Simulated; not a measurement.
CHBS: results and run times by method

CHBS has 4 atoms, and is taken here as neutral and with spin multiplicity 3, which need not be its ground state. A run at the CCSDT(Q)/cc-pVDZ level (51 basis functions) needed 59 s, on 1 thread of an Arm Neoverse V1. Every run below took under five minutes.

Neighbour distances: C–S 1.77 Å, B–S 1.83 Å, B–C 1.41 Å, C–H 1.08 Å. The geometry need not be a minimum. Single points, computed with an electronic-structure code.

Method               Basis                   Energy (hartree)  Correlation energy (hartree)  Wall time  Hardware                         Notes
BLYP                 cc-pVDZ (51 functions)  −461.59095        –                             1.2 s      1 thread, Arm Neoverse V1        unrestricted
PBE                  cc-pVDZ (51 functions)  −461.36270        –                             1.3 s      1 thread, Arm Neoverse V1        unrestricted
r²SCAN               cc-pVDZ (51 functions)  −461.56194        –                             3.4 s      1 thread, Arm Neoverse V1        unrestricted
HF                   cc-pVDZ (51 functions)  −460.55742        –                             0.42 s     1 thread, Arm Neoverse V1        unrestricted
B3LYP                cc-pVDZ (51 functions)  −461.63819        –                             1.9 s      1 thread, Arm Neoverse V1        unrestricted
PBE0                 cc-pVDZ (51 functions)  −461.40321        –                             1.8 s      1 thread, Arm Neoverse V1        unrestricted
ωB97M-V              cc-pVDZ (51 functions)  −461.56925        –                             8.0 s      1 thread, Arm Neoverse V1        unrestricted
B2PLYP               cc-pVDZ (51 functions)  −461.40858        –                             2.2 s      1 thread, Arm Neoverse V1        7 frozen orbitals; unrestricted
MP2                  cc-pVDZ (51 functions)  −460.86533        −0.31517                      0.64 s     1 thread, AMD EPYC 7B13 (Zen 3)  7 frozen orbitals; restricted open-shell
RPA@PBE              cc-pVDZ (51 functions)  −461.04828        −0.51296                      1.8 s      1 thread, Arm Neoverse V1        7 frozen orbitals; unrestricted
FIC-NEVPT4(SD)(4,6)  STO-3G (20 functions)   −455.52782        –                             0.93 s     1 thread, Arm Neoverse V1        frozen core; restricted open-shell
CCSD(T)              cc-pVDZ (51 functions)  −460.90335        −0.34593                      2.5 s      1 thread, Arm Neoverse V1        7 frozen orbitals; unrestricted
CCSDT(Q)             cc-pVDZ (51 functions)  −460.90569        −0.34827                      59 s       1 thread, Arm Neoverse V1        7 frozen orbitals; unrestricted

No ratio to PBE/cc-pVDZ is drawn for the higher levels, because of different hardware or settings or searches for a lower state. CCSDT(Q)/cc-pVDZ lies 2.34 millihartree below CCSD(T)/cc-pVDZ.

The CCSDT(Q)/cc-pVDZ run was launched with:
    dft run in.yaml --threads 1 --pin off --events-out ev --progress --plain --max-ram 2393MiB

Each time is the wall time of a single run on a host shared with other jobs, which makes it rough. The program was a development build of December 2026, and later builds may differ in speed. Unless noted, its times include a search for a lower state from other starts. Results belong to these settings; their convergence is not shown here.
